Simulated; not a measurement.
Rb2TeBr6 at 2 levels of theory: results, times and hardware

The system is a crystal of composition Rb2TeBr6. A relaxation of cell and atoms at the r²SCAN+rVV10 level (9 atoms, 6×6×6 k mesh) finished in 2.5 min, on 4 threads of an Arm Neoverse V1. Every run below took under five minutes.

Starting cell: 9 atoms, space group P-62m, edges of 8.501, 8.501 and 4.401 Å, angles of 90°, 90° and 120°, 30.60 Å³ per atom. Relaxation of cell and atoms, run with an electronic-structure code. Further output: fields on a grid. Settings: plane waves to 500 eV with PAW; a 6×6×6 k mesh; no spin polarisation. r²SCAN+rVV10 took 2.5 min on 4 threads of an Arm Neoverse V1. Result: relaxed volume 30.65 Å³/atom, gap 1.01 eV.

Starting cell: 9 atoms, space group P-62m, edges of 8.787, 8.787 and 4.797 Å, angles of 90°, 90° and 120°, 35.64 Å³ per atom. Relaxation of cell and atoms, run with an electronic-structure code. Settings: plane waves to 420 eV with PAW; a 6×6×4 k mesh; no spin polarisation. PBEsol took 62 s on 4 threads of an Arm Neoverse V1. Result: relaxed volume 30.60 Å³/atom, gap 0.90 eV.

The r²SCAN+rVV10 run was launched with:
    dft run input.yaml --threads 4 --pin off --max-ram 4608MiB --backend cpu --events-out ev --progress --plain --runs-dir out

Times are wall-clock times, each measured once on a shared host, where other jobs can slow it. The program was a development build of December 2026, and later builds may differ in speed. Gaps are read on the k mesh, which can miss the band edges. Results belong to these settings; their convergence is not shown here.
